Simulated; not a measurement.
# BSiN2H4 at 2 levels of theory: results, times and hardware

BSiN2H4 (SMILES BN=[Si+]N) has 8 atoms, and is taken here with a charge of +1 and with spin multiplicity 1. A geometry optimisation at the PBE0-D4/def2-TZVP level (154 basis functions) finished in 2.4 min, on 1 thread of an Intel Xeon at 2.5 GHz (Skylake/Cascade Lake). Every run below took under five minutes.

Neighbour distances at the start: Si–N 1.65 to 1.67 Å, B–N 1.36 Å, N–H 1.03 Å, B–H 1.22 to 1.24 Å. Geometry optimisations, computed with an electronic-structure code. Settings: def2-TZVP (154 functions).

| Method | Energy (hartree) | Wall time | Hardware |
| --- | --- | --- | --- |
| PBE-D4 | −425.70733 | 34 s | 1 thread, Arm Neoverse V2 |
| PBE0-D4 | −425.72761 | 2.4 min | 1 thread, Intel Xeon at 2.5 GHz (Skylake/Cascade Lake) |

No ratio is drawn from the two times, since the runs differ in hardware.

The PBE0-D4 run was launched with `dft run input.yaml --threads 1 --pin off --max-ram 2560MiB --backend cpu --events-out ev --progress --plain --runs-dir out`.

Times are wall-clock times, each measured once on a shared host, where other jobs can slow it. The times of the program are those of a development build of December 2026. Unless noted, its times include a search for a lower state from other starts. Results belong to these settings; their convergence is not shown here.
